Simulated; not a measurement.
# CHClSn: results and run times by method

CHClSn (SMILES Cl[CH]=[Sn]) has 4 atoms, and is taken here as neutral and with spin multiplicity 1. A run at the CCSD(T)/def2-TZVPP level (137 basis functions) finished in 97 s, on 1 thread of an AMD EPYC (Zen 3). Every run below took under five minutes.

Neighbour distances: Sn–C 2.03 Å, C–Cl 1.74 Å, C–H 1.10 Å. Single points, computed with an electronic-structure code. Settings: core potential. Hardware for each run: 1 thread of an AMD EPYC (Zen 3).
- PBE0 (def2-TZVPD, 148 functions; also forces): 14 s; energy −712.97917 hartree, HOMO–LUMO gap 2.55 eV, dipole 2.39 D
- CCSD(T) (def2-TZVPP, 137 functions; 10 frozen orbitals): 97 s; energy −711.95653 hartree, correlation energy −0.70407 hartree

No cost ratio is given, since the runs differ in settings.

Another geometry was used too. Neighbour distances: Sn–C 2.04 Å, C–Cl 1.74 Å, C–H 1.09 Å. Single point, computed with an electronic-structure code. Settings: def2-SVP (63 functions); no search from other starts; core potential. r²SCAN-D4 took 4.5 s on 1 thread of an AMD EPYC (Zen 3). Result: energy −712.98645 hartree, HOMO–LUMO gap 1.16 eV.

The CCSD(T)/def2-TZVPP run was launched with `dft run input.yaml --threads 1 --pin off --max-ram 2610MiB --events-out events.jsonl --progress --plain --runs-dir runs`.

Times are wall-clock times, each measured once on a host shared with other jobs, which makes it rough. The program was a development build of December 2026, and later builds may differ in speed. Unless noted, its times include a search for a lower state from other starts. Results belong to these settings; their convergence is not shown here.
